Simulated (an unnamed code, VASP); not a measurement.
# How long does HSE06 take for NiS?

The system is a crystal of composition NiS. A run at the HSE06 level (4 atoms, 9×9×4 k mesh) finished in 6.9 min in the unnamed code, on 2 threads of an Intel Xeon 6975P-C (Granite Rapids).

Cell: 4 atoms, space group P6_3/mmc, edges of 3.425, 3.425 and 5.340 Å, angles of 90°, 90° and 120°, 13.56 Å³ per atom. Single points with forces and stress, computed with the unnamed code.
- PBE (plane waves to 420 eV with PAW; 16×16×10 mesh; no spin polarisation): 2.4 s on 4 threads of an Intel Xeon Platinum 8488C (Sapphire Rapids); no gap, pressure −1.8 GPa
- PBEsol (plane waves to 420 eV with PAW; 24×24×14 mesh; no spin polarisation; also fields on a grid): 53 s on 1 thread of an Arm Neoverse V1; no gap, pressure −8.5 GPa
- r²SCAN (plane waves to 500 eV with PAW; 16×16×10 mesh; no spin polarisation): 7.3 s on 4 threads of an Arm Neoverse V2; no gap, pressure −4.0 GPa
- HSE06 (plane waves to 420 eV with PAW; 9×9×4 mesh; spin-polarised; also bands on a path and populations): 6.9 min on 2 threads of an Intel Xeon 6975P-C (Granite Rapids); gap 2.12 eV, pressure 8.8 GPa

No ratio to PBE is drawn for r²SCAN or HSE06, since the runs differ in hardware and settings.

The starting cell is the same as above. Relaxations of cell and atoms, run with VASP 6.6.1. Settings: a 16×16×10 k mesh; no spin polarisation.
- PBEsol+U (plane waves to 600 eV with PAW (Ni, S); U = 1 eV on Ni): relaxed volume 12.64 Å³/atom, no gap
- r²SCAN (plane waves to 660 eV with PAW (Ni, S)): relaxed volume 13.15 Å³/atom, no gap

The HSE06 run was launched with `dft run input.yaml --threads 2 --pin off --max-ram 5120MiB --backend cpu --events-out ev --progress --plain --runs-dir out`.

Times are wall-clock times, each measured once on a shared host, where other jobs can slow it. The times of the unnamed code are those of a development build of December 2026. With spin, its times can include a search for a lower state. Gaps are read on the k mesh, which can miss the band edges. Some runs may not have reached the lowest state. Results belong to these settings; their convergence is not shown here.
